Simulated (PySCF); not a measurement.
# How long does PBE0 take for C8H7?

C8H7 (SMILES [CH-]=Cc1ccccc1) has 15 atoms, and is taken here with a charge of −1 and with spin multiplicity 1. A run at the PBE0-D3(BJ)/ma-def2-SVP level (179 basis functions) took 18 s in PySCF, on 1 thread of an Arm Neoverse N1.

Neighbour distances: C–C 1.37 to 1.44 Å, C–H 1.08 to 1.14 Å. Single points, run with PySCF 2.14.0 (with in-house routines). Settings: ma-def2-SVP (179 functions); density fitting. Each one ran with 1 thread of an Arm Neoverse N1.
- M06 (continuum solvent, dimethylsulfoxide): 39 s; energy −308.62617 hartree, HOMO–LUMO gap 4.27 eV
- PBE0-D3(BJ): 18 s; energy −308.42205 hartree, HOMO–LUMO gap 3.17 eV

No ratio is drawn from the two times, since the runs differ in settings. The highest filled level lies above zero in at least one run, where the extra charge is then held only by the finite basis.

Times are wall-clock times, each measured once on a host shared with other jobs, which makes it rough. Results belong to these settings; their convergence is not shown here.
